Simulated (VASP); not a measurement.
# Timings for GaP47: PBEsol and HSE06

The system is a slab of composition GaP47. A run at the HSE06 level (48 atoms, 1×1×1 k mesh) finished in 21 min in VASP, on one NVIDIA H100 GPU and 4 MPI ranks on an AMD EPYC 7R13 (Zen 3).

Cell: 48 atoms, edges of 13.141, 13.298 and 18.000 Å, angles of 90°. Single points with forces and stress, run with VASP 6.6.1. Settings: a 1×1×1 k mesh; no spin polarisation.
- PBEsol (plane waves to 520 eV with PAW (Ga_d, P)): 20 min with 1 MPI rank on an Intel Xeon Platinum 8259CL (Cascade Lake); gap 0.88 eV, largest force 0.041 eV/Å
- HSE06 (plane waves to 400 eV with PAW (Ga_d, P); PRECFOCK = Fast): 21 min on one NVIDIA H100 GPU and 4 MPI ranks on an AMD EPYC 7R13 (Zen 3); gap 1.52 eV, largest force 0.440 eV/Å

No ratio is drawn from the two times, since the runs differ in hardware and settings. The time of HSE06 includes a first step with PBE, which took 4.0 min. A busy host probably lengthened the run of HSE06.

Each step of the HSE06 run was launched with `mpirun -np 4 vasp_gam > vasp.out`.

Times are wall-clock times, each measured once on a shared host, where other jobs can slow it. Other jobs may have used the GPU too. Gaps lie between the cell's highest filled and lowest empty level on the k mesh. Results belong to these settings; their convergence is not shown here.
